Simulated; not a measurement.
# The cost of calculations on GeSi9H16

GeSi9H16 has 26 atoms, and is taken here as neutral and with spin multiplicity 1. A run at the MP2/def2-SVP level (274 basis functions) needed 20 s, on 4 threads of an Arm Neoverse V1, building on an earlier run. Every run below took under a minute.

Neighbour distances: Ge–Si 2.39 Å, Si–Si 2.35 Å, Ge–H 1.54 Å, Si–H 1.50 Å. Single points, run with an electronic-structure code. Settings: no search from other starts. Each run used 4 threads of an Arm Neoverse V1.

| Method | Basis | Energy (hartree) | Correlation energy (hartree) | HOMO–LUMO gap (eV) | Dipole (D) | Wall time | Notes |
| --- | --- | --- | --- | --- | --- | --- | --- |
| PBE-D4 | def2-SVP (274 functions) | −4689.43706 | – | 5.01 | – | 9.0 s | started from an earlier run |
| r²SCAN-D4 | def2-TZVP (477 functions) | −4692.00232 | – | 5.24 | 0.02 | 41 s | started from an earlier run; also forces |
| HF | 6-31G (176 functions) | −4684.31828 | – | 12.51 | – | 4.8 s |  |
| B3LYP-D4 | 6-31G (176 functions) | −4691.71664 | – | 7.08 | – | 9.5 s |  |
| PBE0-D4 | def2-SVP (274 functions) | −4689.76807 | – | 6.74 | – | 18 s | started from an earlier run |
| MP2 | def2-SVP (274 functions) | −4685.16338 | −1.11033 | – | – | 20 s | 54 frozen orbitals; started from an earlier run |

With matching settings and hardware, B3LYP-D4/6-31G took about 2.0 times as long as HF/6-31G. No ratio to HF/6-31G is drawn for PBE0-D4/def2-SVP or MP2/def2-SVP, since the runs differ in settings.

The MP2/def2-SVP run was launched with `dft run in.yaml --threads 4 --pin off --events-out ev --progress --plain --max-ram 6963MiB`.

Each time is the wall time of a single run on a shared host, where other jobs can slow it. The program was a development build of December 2026, and later builds may differ in speed. Results belong to these settings; their convergence is not shown here.
